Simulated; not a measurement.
# Timings for CH2NaS: PBE, CCSD(T) and more

CH2NaS has 5 atoms, and is taken here as neutral and with spin multiplicity 2. A run at the CCSD(T)/def2-TZVPP level (133 basis functions) took 58 s, on 2 threads of an Arm Neoverse V2.

Neighbour distances: Na–S 2.51 Å, C–S 1.72 Å, Na–C 2.50 Å, C–H 1.09 Å. Single points, run with an electronic-structure code. Settings: def2-TZVPP (133 functions); unrestricted. Hardware for each run: 2 threads of an Arm Neoverse V2.

| Method | Energy (hartree) | Correlation energy (hartree) | Wall time | Notes |
| --- | --- | --- | --- | --- |
| PBE-D4 | −599.46237 | – | 3.9 s |  |
| r²SCAN-D4 | −599.72248 | – | 6.5 s |  |
| B3LYP-D4 | −599.83930 | – | 4.3 s |  |
| PBE0-D4 | −599.51353 | – | 3.1 s |  |
| ωB97M-V | −599.74030 | – | 15 s |  |
| CCSD(T) | −598.98498 | −0.55553 | 58 s | 7 frozen orbitals |

No ratio to PBE-D4 is drawn for the higher levels, because of different settings or searches for a lower state.

The CCSD(T) run was launched with `dft run in.yaml --threads 2 --pin off --events-out ev --progress --plain --max-ram 4352MiB`.

Each time is the wall time of a single run on a shared host, where other jobs can slow it. The times of the program are those of a development build of December 2026. Unless noted, its times include a search for a lower state from other starts. Results belong to these settings; their convergence is not shown here.
